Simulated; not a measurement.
# How long does CCSD(T) take for C2H6FInS?

C2H6FInS (SMILES CC(F)[S][InH2]) has 11 atoms, and is taken here as neutral and with spin multiplicity 1. A run at the CCSD(T)/def2-TZVPP level (269 basis functions) took 84 s, on 4 threads of an Intel Xeon 6975P-C (Granite Rapids). Every run below took under five minutes.

Neighbour distances include: In–S 2.39 Å, C–S 1.82 Å, C–F 1.39 Å, C–C 1.50 Å. Single points, computed with an electronic-structure code. Settings: core potential. Hardware for each run: 4 threads of an Intel Xeon 6975P-C (Granite Rapids).

| Method | Basis | Energy (hartree) | Correlation energy (hartree) | HOMO–LUMO gap (eV) | Dipole (D) | Wall time | Notes |
| --- | --- | --- | --- | --- | --- | --- | --- |
| LDA | def2-TZVPP (269 functions) | −765.01130 | – | 3.54 | – | 1.1 s |  |
| revPBE-D4 | def2-TZVPP (269 functions) | −768.03194 | – | 3.71 | – | 1.4 s |  |
| B97M-V | def2-TZVPP (269 functions) | −767.95939 | – | 3.99 | – | 5.5 s |  |
| r²SCAN-D4 | def2-TZVPP (269 functions) | −768.04404 | – | 4.14 | 1.51 | 2.9 s | also forces |
| HSE06-D4 | def2-TZVPP (269 functions) | −767.74488 | – | 4.74 | – | 2.3 s |  |
| PBE0-D4 | def2-TZVPP (269 functions) | −767.76318 | – | 5.50 | – | 2.3 s |  |
| r²SCAN0-D4 | def2-TZVPP (269 functions) | −767.98517 | – | 5.81 | – | 3.3 s |  |
| PBE-QIDH | def2-TZVPP (269 functions) | −767.44179 | – | – | – | 4.0 s | 12 frozen orbitals |
| MP2 | def2-QZVPP (503 functions) | −766.83444 | −1.31351 | – | – | 15 s | 12 frozen orbitals |
| RPA@PBE | def2-TZVPP (269 functions) | −767.10710 | −1.67967 | – | – | 4.1 s | 12 frozen orbitals |
| CCSD(T) | def2-TZVPP (269 functions) | −766.64147 | −1.14099 | – | – | 84 s | 12 frozen orbitals |

On like hardware and at like settings, PBE-QIDH/def2-TZVPP took about 3.8 times as long as LDA/def2-TZVPP, RPA@PBE/def2-TZVPP about 3.9 times and CCSD(T)/def2-TZVPP about 80 times. No ratio to LDA/def2-TZVPP is drawn for r²SCAN-D4/def2-TZVPP or MP2/def2-QZVPP, since the runs differ in settings.

The CCSD(T)/def2-TZVPP run was launched with `dft run in.yaml --threads 4 --pin off --events-out ev --progress --plain --max-ram 10444MiB`.

Each time is the wall time of a single run on a shared host, where other jobs can slow it. The times of the program are those of a development build of December 2026. Unless noted, its times include a search for a lower state from other starts. Results belong to these settings; their convergence is not shown here.
